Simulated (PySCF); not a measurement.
# The cost of calculations on C7H6FO

C7H6FO (SMILES COc1[c-]cc(F)cc1) has 15 atoms, and is taken here with a charge of −1 and with spin multiplicity 1. A TDDFT calculation at the CAM-B3LYP/def2-SVPD level (234 basis functions) finished in 50 s in PySCF, on 1 thread of an Arm Neoverse V1.

Neighbour distances: C–F 1.37 Å, C–O 1.38 to 1.39 Å, C–C 1.38 to 1.41 Å, C–H 1.09 to 1.11 Å. TDDFT calculation with polarisability, computed with PySCF 2.14.0 (with in-house routines). Settings: def2-SVPD (234 functions); density fitting. CAM-B3LYP (6 singlets) took 50 s on 1 thread of an Arm Neoverse V1. Result: lowest singlet excitation 3.38 eV, HOMO–LUMO gap 5.85 eV.

The geometry is the same as above. Single point, computed with PySCF 2.14.0 (with in-house routines). Settings: ma-def2-SVP (192 functions); density fitting; continuum solvent, water. ωB97X-D3(BJ) took 15 s on 1 thread of an Arm Neoverse V1. Result: energy −445.30522 hartree, HOMO–LUMO gap 9.44 eV.

Each time is the wall time of a single run on a shared host, where other jobs can slow it. Results belong to these settings; their convergence is not shown here.
